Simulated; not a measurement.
# What HF and r²SCAN cost for CH5AlOS

CH5AlOS has 9 atoms, and is taken here as neutral and with spin multiplicity 1. A run at the r²SCAN-D4/def2-SVP level (89 basis functions) finished in 7.5 s, on 1 thread of an Intel Xeon at 2.5 GHz (Skylake/Cascade Lake).

Neighbour distances: Al–S 2.24 Å, C–S 1.84 Å, O–H 0.96 Å, C–H 1.09 to 1.10 Å. No bond of normal length joins CH3AlS and H2O, which come within 2.37 Å. Single points, computed with an electronic-structure code. Each one ran with 1 thread of an Intel Xeon at 2.5 GHz (Skylake/Cascade Lake).
- r²SCAN-D4 (def2-SVP, 89 functions; no search from other starts): 7.5 s; energy −756.55199 hartree
- HF (STO-3G, 33 functions): 1.3 s; energy −746.29262 hartree

No cost ratio is given, since the runs differ in settings. A busy host probably lengthened the run of r²SCAN-D4/def2-SVP.

The r²SCAN-D4/def2-SVP run was launched with `dft run input.yaml --threads 1 --pin off --max-ram 2610MiB --events-out events.jsonl --progress --plain --runs-dir runs`.

Times are wall-clock times, each measured once on a shared host, where other jobs can slow it. The program was a development build of December 2026, and later builds may differ in speed. Unless noted, its times include a search for a lower state from other starts. The results hold for the settings shown, and need not be converged.
